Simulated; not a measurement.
Ge2O4 at 8 levels of theory: results, times and hardware

Ge2O4 has 6 atoms, and is taken here with a charge of +1 and with spin multiplicity 2. A run at the CCSD(T)/def2-SVP level (120 basis functions) took 76 s, on 4 threads of an Arm Neoverse V2, building on an earlier run.

Neighbour distances: Ge–O 1.99 to 2.17 Å, O–O 1.43 Å. Single points, run with an electronic-structure code. Settings: unrestricted; no search from other starts. Hardware for each run: 4 threads of an Arm Neoverse V2.

Method      Basis                      Energy (hartree)  Correlation energy (hartree)  Wall time  Notes
PBE-D4      def2-TZVP (220 functions)  −4453.71034       –                             4.3 s      started from an earlier run; also forces
r²SCAN-D4   def2-TZVP (220 functions)  −4454.43670       –                             9.0 s      started from an earlier run
HF          STO-3G (56 functions)      −4398.60292       –                             0.80 s
LC-ωPBE     def2-TZVP (220 functions)  −4453.80326       –                             13 s       started from an earlier run
PBE0-D4     def2-TZVP (220 functions)  −4453.74456       –                             9.0 s      started from an earlier run
r²SCAN0-D4  def2-TZVP (220 functions)  −4454.30643       –                             15 s       started from an earlier run
MP2         def2-TZVP (220 functions)  −4451.18114       −1.35634                      12 s       22 frozen orbitals; started from an earlier run
CCSD(T)     def2-SVP (120 functions)   −4450.10064       −1.19700                      76 s       22 frozen orbitals; started from an earlier run

No ratio to PBE-D4/def2-TZVP is drawn for the higher levels, since the runs differ in settings. The T1 diagnostic reaches 0.049, so coupled cluster is less dependable here than usual.

The CCSD(T)/def2-SVP run was launched with:
    dft run in.yaml --threads 4 --pin off --events-out ev --progress --plain --max-ram 4787MiB

Times are wall-clock times, each measured once on a host shared with other jobs, which makes it rough. The times of the program are those of a development build of December 2026. The results hold for the settings shown, and need not be converged.
